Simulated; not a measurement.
# CH5LiSSi: results and run times by method

CH5LiSSi has 9 atoms, and is taken here as neutral and with spin multiplicity 1. A run at the CCSD(T)/def2-TZVPP level (204 basis functions) took 47 s, on 2 threads of an Intel Xeon Platinum 8175M (Skylake).

Neighbour distances include: Si–S 2.30 Å, C–S 1.80 Å, Si–C 1.90 Å, Li–Si 2.56 Å. Single points, computed with an electronic-structure code. Settings: def2-TZVPP (204 functions). Each run used 2 threads of an Intel Xeon Platinum 8175M (Skylake).

| Method | Energy (hartree) | Correlation energy (hartree) | HOMO–LUMO gap (eV) | Wall time | Notes |
| --- | --- | --- | --- | --- | --- |
| PBE-D4 | −735.88537 | – | – | 2.7 s |  |
| r²SCAN-D4 | −736.19280 | – | – | 4.7 s |  |
| B3LYP-D4 | −736.33802 | – | – | 4.1 s |  |
| PBE0-D4 | −735.95036 | – | 4.40 | 4.0 s |  |
| ωB97M-V | −736.19452 | – | – | 11 s |  |
| CCSD(T) | −735.24605 | −0.62400 | – | 47 s | 11 frozen orbitals |

With matching settings and hardware, r²SCAN-D4 took about 1.8 times as long as PBE-D4, ωB97M-V about 4.1 times and CCSD(T) about 17 times.

The CCSD(T) run was launched with `dft run in.yaml --threads 2 --pin off --events-out ev --progress --plain --max-ram 4352MiB`.

Each time is the wall time of a single run on a shared host, where other jobs can slow it. The times of the program are those of a development build of December 2026. Unless noted, its times include a search for a lower state from other starts. The results hold for the settings shown, and need not be converged.
